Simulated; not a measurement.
# The cost of calculations on AsH3TeO

AsH3TeO (SMILES [AsH2]O[TeH]) has 6 atoms, and is taken here as neutral and with spin multiplicity 1. A geometry optimisation at the PBE0-D4/def2-TZVP level (147 basis functions) finished in 81 s, on 1 thread of an Arm Neoverse V2. Every run below took under five minutes.

Neighbour distances at the start: Te–O 2.03 Å, As–O 1.85 Å, Te–H 1.70 Å, As–H 1.55 to 1.56 Å. Geometry optimisation, run with an electronic-structure code. Settings: def2-TZVP (147 functions); core potential. PBE0-D4 took 81 s on 1 thread of an Arm Neoverse V2. Result: energy −2580.59099 hartree, dipole 1.02 D.

Neighbour distances at the start: Te–O 2.00 Å, As–O 1.80 Å, Te–H 1.64 Å, As–H 1.50 to 1.51 Å. Geometry optimisation, computed with an electronic-structure code. Settings: def2-SVPD (120 functions); core potential. r²SCAN took 37 s on 2 threads of an Intel Xeon Platinum 8488C (Sapphire Rapids). Result: energy −2580.61772 hartree, dipole 1.52 D.

The PBE0-D4/def2-TZVP run was launched with `dft run input.yaml --threads 1 --pin off --max-ram 2560MiB --backend cpu --events-out ev --progress --plain --runs-dir out`.

Times are wall-clock times, each measured once on a host shared with other jobs, which makes it rough. The program was a development build of December 2026, and later builds may differ in speed. Unless noted, its times include a search for a lower state from other starts. The results hold for the settings shown, and need not be converged.
